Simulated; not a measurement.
# The cost of calculations on C3H3O

C3H3O has 7 atoms, and is taken here with a charge of +1 and with spin multiplicity 1. A run at the CCSD(T)/def2-TZVPP level (166 basis functions) needed 32 s, on 2 threads of an Arm Neoverse V1. Every run below took under a minute.

Neighbour distances: C–O 1.27 Å, C–C 1.35 to 1.37 Å, O–H 0.97 Å, C–H 1.08 Å. Single points, run with an electronic-structure code. Settings: def2-TZVPP (166 functions). Hardware for each run: 2 threads of an Arm Neoverse V1.
- PBE-D4: 1.7 s; energy −190.82835 hartree
- r²SCAN-D4: 3.2 s; energy −190.94617 hartree
- B3LYP-D4: 2.1 s; energy −191.05768 hartree
- PBE0-D4: 2.1 s; energy −190.83590 hartree, HOMO–LUMO gap 8.92 eV
- ωB97M-V: 7.0 s; energy −190.98642 hartree
- CCSD(T) (4 frozen orbitals): 32 s; energy −190.66247 hartree, correlation energy −0.70459 hartree

On like hardware and at like settings, r²SCAN-D4 took about 1.9 times as long as PBE-D4, ωB97M-V about 4.2 times and CCSD(T) about 19 times.

The CCSD(T) run was launched with `dft run in.yaml --threads 2 --pin off --events-out ev --progress --plain --max-ram 4352MiB`.

Times are wall-clock times, each measured once on a host shared with other jobs, which makes it rough. The program was a development build of December 2026, and later builds may differ in speed. Unless noted, its times include a search for a lower state from other starts. Results belong to these settings; their convergence is not shown here.
